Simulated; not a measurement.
# C4H5ClSSi: results and run times by method

C4H5ClSSi (SMILES [SiH3]c1cscc1Cl) has 12 atoms, and is taken here as neutral and with spin multiplicity 1. A run at the CCSD(T)/def2-SVP level (135 basis functions) took 24 s, on 2 threads of an Intel Xeon Platinum 8259CL (Cascade Lake).

Neighbour distances include: C–Cl 1.74 Å, C–S 1.73 Å, Si–C 1.88 Å, C–C 1.37 to 1.44 Å. Single points, computed with an electronic-structure code. Hardware for each run: 2 threads of an Intel Xeon Platinum 8259CL (Cascade Lake).
- MP2 (def2-TZVPP, 320 functions; 19 frozen orbitals): 19 s; energy −1301.53599 hartree, correlation energy −1.12267 hartree
- CCSD(T) (def2-SVP, 135 functions; 19 frozen orbitals): 24 s; energy −1300.82582 hartree, correlation energy −0.98489 hartree

No cost ratio is given, since the runs differ in settings.

Another geometry was used too. Neighbour distances include: C–Cl 1.72 Å, C–S 1.72 Å, Si–C 1.88 Å, C–C 1.36 to 1.42 Å. Single point, computed with an electronic-structure code. Settings: def2-SVP (135 functions); no search from other starts. r²SCAN-D4 took 2.9 s on 2 threads of an Intel Xeon Platinum 8259CL (Cascade Lake). Result: energy −1302.65875 hartree, HOMO–LUMO gap 4.63 eV.

The CCSD(T)/def2-SVP run was launched with `dft run input.yaml --threads 2 --pin off --max-ram 5220MiB --events-out events.jsonl --progress --plain --runs-dir runs`.

Each time is the wall time of a single run on a host shared with other jobs, which makes it rough. The times of the program are those of a development build of December 2026. Unless noted, its times include a search for a lower state from other starts. The results hold for the settings shown, and need not be converged.
